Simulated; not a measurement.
# C7H6OS at 2 levels of theory: results, times and hardware

C7H6OS (SMILES O=CC1C=CC1C=C=S) has 15 atoms, and is taken here as neutral and with spin multiplicity 3, which need not be its ground state. A run at the PBE0/def2-SVPD level (238 basis functions) needed 11 s, on 2 threads of an AMD EPYC 9R45 (Zen 5). Every run below took under a minute.

Neighbour distances: C–S 1.57 Å, C–O 1.21 Å, C–C 1.33 to 1.60 Å, C–H 1.10 to 1.14 Å. Single point, run with an electronic-structure code. Settings: def2-SVPD (238 functions); unrestricted. PBE0 took 11 s on 2 threads of an AMD EPYC 9R45 (Zen 5). Result: energy −742.68489 hartree.

Another geometry was used too. Neighbour distances: C–S 1.56 Å, C–O 1.20 Å, C–C 1.30 to 1.58 Å, C–H 1.07 to 1.11 Å. Single point, run with an electronic-structure code. Settings: def2-SVP (160 functions); unrestricted; no search from other starts. r²SCAN-D4 took 5.1 s on 2 threads of an AMD EPYC 9R45 (Zen 5). Result: energy −742.97562 hartree.

The PBE0/def2-SVPD run was launched with `dft run input.yaml --threads 2 --pin off --max-ram 5220MiB --events-out events.jsonl --progress --plain --runs-dir runs`.

Times are wall-clock times, each measured once on a shared host, where other jobs can slow it. The times of the program are those of a development build of December 2026. Unless noted, its times include a search for a lower state from other starts. The results hold for the settings shown, and need not be converged.
